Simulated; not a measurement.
# CH4NPSi at 13 levels of theory: results, times and hardware

CH4NPSi (SMILES N#C[SiH2]P) has 8 atoms, and is taken here as neutral and with spin multiplicity 1. A run at the CCSD(T)/def2-TZVPP level (202 basis functions) took 66 s, on 2 threads of an Arm Neoverse V1.

Neighbour distances include: Si–P 2.25 Å, Si–C 1.85 Å, C–N 1.15 Å, P–H 1.42 Å. Single points, run with an electronic-structure code. Each one ran with 2 threads of an Arm Neoverse V1.

| Method | Basis | Energy (hartree) | Correlation energy (hartree) | HOMO–LUMO gap (eV) | Dipole (D) | Wall time | Notes |
| --- | --- | --- | --- | --- | --- | --- | --- |
| LDA | def2-TZVPP (202 functions) | −722.90315 | – | 5.22 | – | 1.5 s |  |
| revPBE-D4 | def2-TZVPP (202 functions) | −726.02472 | – | 5.40 | – | 2.4 s |  |
| B97M-V | def2-TZVPP (202 functions) | −725.98685 | – | 5.93 | – | 11 s |  |
| r²SCAN-D4 | def2-TZVPP (202 functions) | −726.04800 | – | 5.81 | 3.86 | 5.5 s | also forces |
| BHLYP-D4 | def2-TZVPP (202 functions) | −726.10578 | – | 9.39 | – | 3.2 s |  |
| HSE06-D4 | def2-TZVPP (202 functions) | −725.77437 | – | 6.63 | – | 3.4 s |  |
| PBE0-D4 | def2-TZVPP (202 functions) | −725.79336 | – | 7.40 | – | 2.9 s |  |
| PBE-QIDH | def2-TZVPP (202 functions) | −725.60165 | – | – | – | 6.0 s | 12 frozen orbitals |
| MP2 | def2-QZVPP (374 functions) | −725.05739 | −0.65628 | – | – | 19 s | 12 frozen orbitals |
| RPA@PBE | def2-TZVPP (202 functions) | −725.37144 | −1.04353 | – | – | 4.8 s | 12 frozen orbitals |
| CCSD(T) | def2-TZVPP (202 functions) | −725.06212 | −0.68337 | – | – | 66 s | 12 frozen orbitals |

At the same numerical settings on the same kind of machine, PBE-QIDH/def2-TZVPP took about 4.1 times as long as LDA/def2-TZVPP, RPA@PBE/def2-TZVPP about 3.3 times and CCSD(T)/def2-TZVPP about 45 times. No ratio to LDA/def2-TZVPP is drawn for r²SCAN-D4/def2-TZVPP or MP2/def2-QZVPP, since the runs differ in settings.

Neighbour distances at the start include: Si–P 2.15 Å, Si–C 1.90 Å, C–N 1.22 Å, P–H 1.39 to 1.43 Å. Geometry optimisations, computed with an electronic-structure code.

| Method | Basis | Energy (hartree) | Dipole (D) | Wall time | Hardware |
| --- | --- | --- | --- | --- | --- |
| PBE-D4 | def2-SVP (84 functions) | −725.40400 | 3.65 | 17 s | 1 thread, Intel Xeon Platinum 8375C (Ice Lake) |
| r²SCAN-D4 | STO-3G (32 functions) | −717.61182 | 3.65 | 6.2 s | 1 thread, AMD EPYC 9R45 (Zen 5) |
| CAM-B3LYP-D4 | def2-SVP (84 functions) | −725.78965 | 3.75 | 9.6 s | 2 threads, AMD EPYC 9R14 (Zen 4) |

No ratio to PBE-D4/def2-SVP is drawn for r²SCAN-D4/STO-3G or CAM-B3LYP-D4/def2-SVP, since the runs differ in hardware or settings.

The CCSD(T)/def2-TZVPP run was launched with `dft run in.yaml --threads 2 --pin off --events-out ev --progress --plain --max-ram 4352MiB`.

Each time is the wall time of a single run on a host shared with other jobs, which makes it rough. The program was a development build of December 2026, and later builds may differ in speed. Unless noted, its times include a search for a lower state from other starts. The results hold for the settings shown, and need not be converged.
